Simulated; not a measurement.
What PBE and RPA@PBE cost for Zn3F4

Zn3F4 has 7 atoms, and is taken here with a charge of +1 and with spin multiplicity 2. A run at the RPA@PBE/def2-TZVP level (268 basis functions) needed 28 s, on 4 threads of an AMD EPYC, building on an earlier run. Every run below took under five minutes.

Neighbour distances: Zn–Zn 2.96 Å, Zn–F 1.91 to 2.07 Å. Single points, computed with an electronic-structure code. Settings: def2-TZVP (268 functions); unrestricted; no search from other starts; started from an earlier run. Hardware for each run: 4 threads of an AMD EPYC.

Method     Energy (hartree)  Correlation energy (hartree)  Wall time  Notes
LDA        −5726.42165       –                             8.0 s
PBE-D4     −5736.44279       –                             15 s       also forces
r²SCAN-D4  −5737.42408       –                             28 s
LC-ωPBE    −5736.68533       –                             44 s
PBE0-D4    −5736.49325       –                             42 s
ωB97X-V    −5736.96330       –                             68 s
MP2        −5733.48225       −2.22240                      44 s       31 frozen orbitals
RPA@PBE    −5734.09599       −3.01490                      28 s       31 frozen orbitals

No ratio to PBE-D4 is drawn for the higher levels, since the runs differ in settings.

The RPA@PBE run was launched with:
    dft run in.yaml --threads 4 --pin off --events-out ev --progress --plain --max-ram 8704MiB

Times are wall-clock times, each measured once on a shared host, where other jobs can slow it. The program was a development build of December 2026, and later builds may differ in speed. Results belong to these settings; their convergence is not shown here.
